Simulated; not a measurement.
# Timings for CH4Cl2Sn: r²SCAN, B3LYP and more

CH4Cl2Sn has 8 atoms, and is taken here as neutral and with spin multiplicity 1. A geometry optimisation at the B3LYP-D4/def2-SVP level (96 basis functions) took 39 s, on 2 threads of an Intel Xeon Platinum 8259CL (Cascade Lake). Every run below took under a minute.

Neighbour distances at the start: Sn–Cl 2.41 Å, Sn–C 2.15 Å, Sn–H 1.74 Å, C–H 1.11 Å. Geometry optimisations, run with an electronic-structure code. Settings: def2-SVP (96 functions); core potential.

| Method | Energy (hartree) | Dipole (D) | Wall time | Hardware |
| --- | --- | --- | --- | --- |
| HF | −1172.31503 | 3.77 | 21 s | 1 thread, Arm Neoverse V1 |
| B3LYP-D4 | −1175.08558 | 3.43 | 39 s | 2 threads, Intel Xeon Platinum 8259CL (Cascade Lake) |

No ratio is drawn from the two times, since the runs differ in hardware.

Neighbour distances at the start: Sn–Cl 2.41 Å, Sn–C 2.15 Å, Sn–H 1.74 Å, C–H 1.11 Å. Geometry optimisation, computed with an electronic-structure code. Settings: def2-SVP (96 functions); core potential. r²SCAN-D4 took 26 s on 2 threads of an Arm Neoverse V2. Result: energy −1174.97348 hartree, dipole 3.57 D.

The B3LYP-D4 run was launched with `dft run input.yaml --threads 2 --pin off --max-ram 3072MiB --backend cpu --events-out ev --progress --plain --runs-dir out`.

Each time is the wall time of a single run on a host shared with other jobs, which makes it rough. The program was a development build of December 2026, and later builds may differ in speed. Unless noted, its times include a search for a lower state from other starts. Results belong to these settings; their convergence is not shown here.
